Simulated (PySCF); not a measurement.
# The cost of calculations on HoCl2

HoCl2 has 3 atoms, and is taken here with a charge of +1 and with spin multiplicity 1. A run at the CAM-B3LYP level (69 basis functions) took 2.6 s in PySCF, on 2 threads of an Arm Neoverse V2, building on an earlier run.

Neighbour distances: Ho–Cl 2.36 Å. Single points with forces, run with PySCF 2.14.0. Settings: Ho lcecp-1-SVP with ECP56, Cl def2-SVP (69 functions); density fitting; 10 f electrons in the core, outside the multiplicity; started from an earlier run. Hardware for each run: 2 threads of an Arm Neoverse V2.

| Method | Energy (hartree) | HOMO–LUMO gap (eV) | Wall time |
| --- | --- | --- | --- |
| BP86 | −957.80920 | 3.85 | 2.1 s |
| CAM-B3LYP | −957.65443 | 7.63 | 2.6 s |

No ratio is drawn from the two times, because of a start from an earlier run.

The CAM-B3LYP run was launched with `OMP_NUM_THREADS=2 python run.py`.

Times are wall-clock times, each measured once on a shared host, where other jobs can slow it. The results hold for the settings shown, and need not be converged.
